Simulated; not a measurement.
# How long does CCSD(T) take for Si4H4O?

Si4H4O has 9 atoms, and is taken here as neutral and with spin multiplicity 1. A run at the CCSD(T)/def2-SVP level (106 basis functions) finished in 4.5 s, on 2 threads of an Intel Xeon 6975P-C (Granite Rapids). Every run below took under ten seconds.

Neighbour distances: Si–Si 2.36 to 2.45 Å, Si–O 1.70 Å, Si–H 1.49 to 1.50 Å. Single points, computed with an electronic-structure code. Each run used 2 threads of an Intel Xeon 6975P-C (Granite Rapids).

| Method | Basis | Energy (hartree) | Correlation energy (hartree) | Wall time | Notes |
| --- | --- | --- | --- | --- | --- |
| MP2 | def2-TZVPP (255 functions) | −1233.64120 | −0.66526 | 5.7 s | 21 frozen orbitals |
| CCSD(T) | def2-SVP (106 functions) | −1233.08450 | −0.61323 | 4.5 s | 21 frozen orbitals |

No ratio is drawn from the two times, since the runs differ in settings.

Another geometry was used too. Neighbour distances: Si–Si 2.33 to 2.35 Å, Si–O 1.66 Å, Si–H 1.48 Å. Single point, run with an electronic-structure code. Settings: def2-SVP (106 functions); no search from other starts. r²SCAN-D4 took 1.3 s on 2 threads of an Intel Xeon 6975P-C (Granite Rapids). Result: energy −1235.00155 hartree, HOMO–LUMO gap 1.32 eV.

The CCSD(T)/def2-SVP run was launched with `dft run input.yaml --threads 2 --pin off --max-ram 4350MiB --events-out events.jsonl --progress --plain --runs-dir runs`.

Each time is the wall time of a single run on a host shared with other jobs, which makes it rough. The times of the program are those of a development build of December 2026. Unless noted, its times include a search for a lower state from other starts. The results hold for the settings shown, and need not be converged.
